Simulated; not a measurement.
# The cost of calculations on C4N2NiO2

C4N2NiO2 has 9 atoms, and is taken here as neutral and with spin multiplicity 1. A run at the CCSD(T)/def2-SVP level (143 basis functions) took 1.7 min, on 4 threads of an Arm Neoverse N1, building on an earlier run. Every run below took under five minutes.

Neighbour distances: Ni–C 1.83 to 1.84 Å, C–O 1.13 Å, C–N 1.16 Å. Single points, computed with an electronic-structure code. Settings: no search from other starts. Hardware for each run: 4 threads of an Arm Neoverse N1.

| Method | Basis | Energy (hartree) | Correlation energy (hartree) | HOMO–LUMO gap (eV) | Dipole (D) | Wall time | Notes |
| --- | --- | --- | --- | --- | --- | --- | --- |
| LDA | def2-TZVP (293 functions) | −1914.94085 | – | 3.10 | – | 3.2 s | started from an earlier run |
| revPBE-D4 | def2-TZVP (293 functions) | −1920.72590 | – | 3.12 | – | 5.5 s | started from an earlier run |
| B97M-V | def2-TZVP (293 functions) | −1920.50087 | – | 3.49 | – | 21 s | started from an earlier run |
| r²SCAN-D4 | def2-TZVP (293 functions) | −1920.66521 | – | 3.41 | – | 12 s | started from an earlier run |
| HF | 6-31G (99 functions) | −1916.41033 | – | 10.74 | – | 1.4 s |  |
| B3LYP-D4 | 6-31G (99 functions) | −1920.35701 | – | 4.72 | – | 6.0 s |  |
| LC-ωPBE | def2-TZVP (293 functions) | −1920.36573 | – | 10.33 | – | 8.0 s | started from an earlier run |
| PBE0-D4 | def2-TZVP (293 functions) | −1920.15446 | – | 5.25 | 8.15 | 18 s | started from an earlier run; also forces |
| PBE-QIDH | def2-TZVP (293 functions) | −1919.90297 | – | – | – | 20 s | 13 frozen orbitals; started from an earlier run |
| MP2 | def2-TZVP (293 functions) | −1919.14475 | −2.12571 | – | – | 15 s | 13 frozen orbitals; started from an earlier run |
| RPA@PBE | def2-TZVP (293 functions) | −1919.90124 | −3.10075 | – | – | 19 s | 13 frozen orbitals; started from an earlier run |
| CCSD(T) | def2-SVP (143 functions) | −1918.00597 | −1.69060 | – | – | 1.7 min | 13 frozen orbitals; started from an earlier run |

With matching settings and hardware, B3LYP-D4/6-31G took about 4.5 times as long as HF/6-31G. No ratio to HF/6-31G is drawn for the other higher levels, since the runs differ in settings.

The CCSD(T)/def2-SVP run was launched with `dft run in.yaml --threads 4 --pin off --events-out ev --progress --plain --max-ram 8704MiB`.

Times are wall-clock times, each measured once on a shared host, where other jobs can slow it. The program was a development build of December 2026, and later builds may differ in speed. The results hold for the settings shown, and need not be converged.
